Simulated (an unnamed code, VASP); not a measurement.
# The cost of calculations on SrPb3Se4

The system is a crystal of composition SrPb3Se4. A relaxation of cell and atoms at the r²SCAN+rVV10 level (8 atoms, 4×4×4 k mesh) needed 27 min in VASP, with 1 MPI rank on an AMD EPYC (Zen 5).

Starting cell: 8 atoms, space group Pm-3m, edges of 6.132 Å, angles of 90°, 28.82 Å³ per atom. Relaxation of cell and atoms, computed with VASP 6.6.1. Settings: plane waves to 550 eV with PAW (Pb_d, Se, Sr_sv); a 4×4×4 k mesh; no spin polarisation. r²SCAN+rVV10 took 27 min with 1 MPI rank on an AMD EPYC (Zen 5). Result: relaxed volume 29.48 Å³/atom, gap 0.71 eV.

The time of r²SCAN+rVV10 includes a first relaxation with PBE, which took 4.1 min.

Starting cell: 8 atoms, space group P1, edges of 6.331, 6.142 and 6.181 Å, angles of 89°, 90.2° and 89.4°, 30.04 Å³ per atom. Relaxation of cell and atoms, run with the unnamed code. Further output: fields on a grid. Settings: plane waves to 420 eV with PAW; a 4×4×4 k mesh; no spin polarisation; PBEsol. Result: relaxed volume 28.81 Å³/atom, gap 0.30 eV.

Each step of the r²SCAN+rVV10 run was launched with `mpirun -np 1 vasp_std > vasp.out`.

Each time is the wall time of a single run on a host shared with other jobs, which makes it rough. Gaps are read on the k mesh, which can miss the band edges. The results hold for the settings shown, and need not be converged.
